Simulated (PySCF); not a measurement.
# C7H16O2SSi: results and run times by method

C7H16O2SSi (SMILES C[Si](C)(C)CCSCC(=O)O) has 27 atoms, and is taken here as neutral and with spin multiplicity 1. An NMR calculation at the B3LYP/pcSseg-1 level (281 basis functions) needed 1.9 min in PySCF, on 1 thread of an AMD EPYC 9R14 (Zen 4). Every run below took under five minutes.

Neighbour distances include: C–S 1.83 Å, Si–C 1.91 to 1.92 Å, C–O 1.20 to 1.34 Å, C–C 1.50 to 1.51 Å. NMR calculations, computed with PySCF 2.14.0 (with in-house routines). Settings: pcSseg-1 (281 functions); density fitting. Hardware for each run: 1 thread of an AMD EPYC 9R14 (Zen 4).
- PBE: 2.6 min; mean C shielding 146.6 ppm, mean H shielding 30.39 ppm, HOMO–LUMO gap 3.99 eV
- B3LYP: 1.9 min; mean C shielding 145.1 ppm, mean H shielding 30.61 ppm, HOMO–LUMO gap 5.82 eV
- PBE0: 1.9 min; mean C shielding 150.9 ppm, mean H shielding 30.49 ppm, HOMO–LUMO gap 6.30 eV

No ratio to PBE is drawn for B3LYP or PBE0, because of possibly different loads on the hosts. A busy host probably lengthened the runs of PBE, B3LYP and PBE0.

Times are wall-clock times, each measured once on a shared host, where other jobs can slow it. The results hold for the settings shown, and need not be converged.
